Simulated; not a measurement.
# K3Hg: results and run times by method

The system is a crystal of composition K3Hg. A relaxation of cell and atoms at the r²SCAN level (4 atoms, 8×8×8 k mesh) needed 2.0 min, on 1 thread of an Arm Neoverse V1. Every run below took under five minutes.

Starting cell: 4 atoms, space group Pm-3m, edges of 5.760 Å, angles of 90°, 47.76 Å³ per atom. Relaxations of cell and atoms, computed with an electronic-structure code. Settings: an 8×8×8 k mesh; no spin polarisation.

| Method | Basis | Relaxed volume (Å³/atom) | Gap (eV) | Wall time | Hardware | Notes |
| --- | --- | --- | --- | --- | --- | --- |
| PBE | PAW, 420 eV | 51.70 | none | 67 s | 1 thread, AMD EPYC 7R43 (Zen 3) |  |
| r²SCAN | PAW, 500 eV | 48.80 | none | 2.0 min | 1 thread, Arm Neoverse V1 | also fields on a grid |

No cost ratio is given, since the runs differ in hardware and settings.

The r²SCAN run was launched with `dft run input.yaml --threads 1 --pin off --max-ram 3072MiB --backend cpu --events-out ev --progress --plain --runs-dir out`.

Times are wall-clock times, each measured once on a shared host, where other jobs can slow it. The program was a development build of December 2026, and later builds may differ in speed. Results belong to these settings; their convergence is not shown here.
